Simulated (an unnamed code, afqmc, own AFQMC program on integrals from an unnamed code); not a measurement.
# The cost of calculations on BNH

BNH has 3 atoms, and is taken here as neutral and with spin multiplicity 4, which need not be its ground state. A run at the CCSDT(Q)/cc-pVTZ level (74 basis functions) took 4.8 s in the unnamed code, on one NVIDIA H100 GPU and 2 threads of an AMD EPYC 7R13 (Zen 3).

Neighbour distances: B–N 1.50 Å, B–H 1.21 Å. The geometry need not be a minimum. Single points, computed with the unnamed code.

| Method | Basis | Energy (hartree) | Correlation energy (hartree) | Wall time | Hardware | Notes |
| --- | --- | --- | --- | --- | --- | --- |
| PBE | cc-pVTZ (74 functions) | −79.88848 | – | 1.7 s | 1 thread, AMD EPYC 7R13 (Zen 3) | unrestricted |
| r²SCAN | cc-pVTZ (74 functions) | −79.95729 | – | 1.8 s | 1 thread, AMD EPYC 7R13 (Zen 3) | unrestricted |
| HF | cc-pVTZ (74 functions) | −79.59875 | – | 0.55 s | 1 thread, AMD EPYC 7R13 (Zen 3) | unrestricted |
| B3LYP | cc-pVTZ (74 functions) | −80.00820 | – | 0.82 s | 1 thread, AMD EPYC 7R13 (Zen 3) | unrestricted |
| PBE0 | cc-pVTZ (74 functions) | −79.90184 | – | 0.94 s | 1 thread, AMD EPYC 7R13 (Zen 3) | unrestricted |
| ωB97M-V | cc-pVTZ (74 functions) | −79.96792 | – | 2.7 s | 1 thread, AMD EPYC 7R13 (Zen 3) | unrestricted |
| B2PLYP | cc-pVTZ (74 functions) | −79.93387 | – | 1.1 s | 1 thread, AMD EPYC 7R13 (Zen 3) | 2 frozen orbitals; unrestricted |
| MP2 | aug-cc-pVDZ (55 functions) | −79.74097 | −0.15629 | 0.88 s | 1 thread, Arm Neoverse V1 | 2 frozen orbitals; unrestricted |
| RPA@PBE | cc-pVTZ (74 functions) | −79.97153 | −0.39390 | 2.4 s | 1 thread, AMD EPYC 7R13 (Zen 3) | 2 frozen orbitals; unrestricted |
| SC-NEVPT2(5,5) | cc-pVDZ (33 functions) | −79.72914 | – | 0.46 s | 1 thread, Arm Neoverse V1 | frozen core; restricted open-shell |
| CCSD(T) | cc-pVTZ (74 functions) | −79.82803 | −0.22928 | 3.5 s | 1 thread, AMD EPYC 7R13 (Zen 3) | 2 frozen orbitals; unrestricted |
| CCSD(T) | def2-QZVPP (144 functions) | −79.84703 | −0.24215 | 4.9 s | 1 × NVIDIA H100 + 1 thread, AMD EPYC 7R13 (Zen 3) | 2 frozen orbitals; unrestricted |
| CCSDT | 6-31G (20 functions) | −79.65235 | −0.10947 | 2.6 s | 1 thread, Intel Xeon Platinum 8581C (Emerald Rapids) | 2 frozen orbitals; unrestricted |
| CCSDT(Q) | cc-pVTZ (74 functions) | −79.82936 | −0.23060 | 4.8 s | 1 × NVIDIA H100 + 2 threads, AMD EPYC 7R13 (Zen 3) | 2 frozen orbitals; unrestricted |
| CCSDTQ | cc-pVDZ (33 functions) | −79.76457 | −0.18551 | 28 s | 1 × NVIDIA H100 + 1 thread, AMD EPYC 7R13 (Zen 3) | 2 frozen orbitals; unrestricted |
| full CI | 6-31G (20 functions) | −79.65245 | – | 2.1 min | 1 thread, Arm Neoverse V1 | 2 frozen orbitals; restricted open-shell |

No ratio to PBE/cc-pVTZ is drawn for the higher levels, because of different hardware or settings or searches for a lower state. CCSDT(Q)/cc-pVTZ lies 1.33 millihartree below CCSD(T)/cc-pVTZ.

The geometry is the same as above. Single points, computed with afqmc (an in-house AFQMC program). Settings: cc-pVDZ (33 functions); unrestricted; 9 correlated electrons; integrals made beforehand.

| Method | Energy (hartree) | Hardware | Notes |
| --- | --- | --- | --- |
| AFQMC/HF | −79.76156 | 1 thread, Arm Neoverse V1 | phaseless, with the HF trial state; statistical error 1.43 millihartree |
| AFQMC/HF | −79.76479 | 1 × NVIDIA H100 + 2 threads, AMD EPYC 7R13 (Zen 3) | phaseless, with the HF trial state; statistical error 0.64 millihartree |

Another geometry was used too. Neighbour distances: B–N 1.31 Å, B–H 1.17 Å. The geometry need not be a minimum. Single points, computed with the unnamed code.

| Method | Basis | Energy (hartree) | Wall time | Hardware | Notes |
| --- | --- | --- | --- | --- | --- |
| PBE | cc-pVDZ (33 functions) | −79.79014 | 1.4 s | 1 thread, AMD EPYC 7R13 (Zen 3) | unrestricted |
| full CI | 6-31G (20 functions) | −79.56173 | 19 s | 1 × NVIDIA H100 + 1 thread, AMD EPYC 7R13 (Zen 3) | 2 frozen orbitals; restricted open-shell |

No ratio is drawn from the two times, since the runs differ in hardware and settings.

The CCSDT(Q)/cc-pVTZ run was launched with `dft run in.yaml --threads 2 --pin off --events-out ev --progress --plain --max-ram 16896MiB --backend cuda --devices 0, --max-vram 18GiB`.

Times are wall-clock times, each measured once on a shared host, where other jobs can slow it. Other jobs may have used the GPU too. The unnamed code was a development build of December 2026, and later builds may differ in speed. Unless noted, its times include a search for a lower state from other starts. Results belong to these settings; their convergence is not shown here.
